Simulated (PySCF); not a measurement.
# C5H6OS at 4 levels of theory: results, times and hardware

C5H6OS (SMILES CSc1ccoc1) has 13 atoms, and is taken here as neutral and with spin multiplicity 1. An NMR calculation at the PBE0/pcSseg-2 level (343 basis functions) needed 77 s in PySCF, on 1 thread of an Arm Neoverse V1.

Neighbour distances: C–S 1.74 to 1.79 Å, C–O 1.35 to 1.36 Å, C–C 1.35 to 1.43 Å, C–H 1.08 to 1.09 Å. NMR calculations, run with PySCF 2.14.0 (with in-house routines). Settings: pcSseg-2 (343 functions); density fitting. Each run used 1 thread of an Arm Neoverse V1.
- KT3: 76 s; mean C shielding 78.5 ppm, mean H shielding 26.95 ppm, HOMO–LUMO gap 4.28 eV
- B97-2: 55 s; mean C shielding 74.0 ppm, mean H shielding 26.97 ppm, HOMO–LUMO gap 5.90 eV
- PBE0 (also field gradients): 77 s; mean C shielding 72.7 ppm, mean H shielding 26.84 ppm, HOMO–LUMO gap 6.18 eV
- ωB97X-D: 1.7 min; mean C shielding 71.5 ppm, mean H shielding 26.97 ppm, HOMO–LUMO gap 9.74 eV

With matching settings and hardware, ωB97X-D took about 1.3 times as long as KT3. No ratio to KT3 is drawn for PBE0, since the runs differ in settings.

Times are wall-clock times, each measured once on a shared host, where other jobs can slow it. Results belong to these settings; their convergence is not shown here.
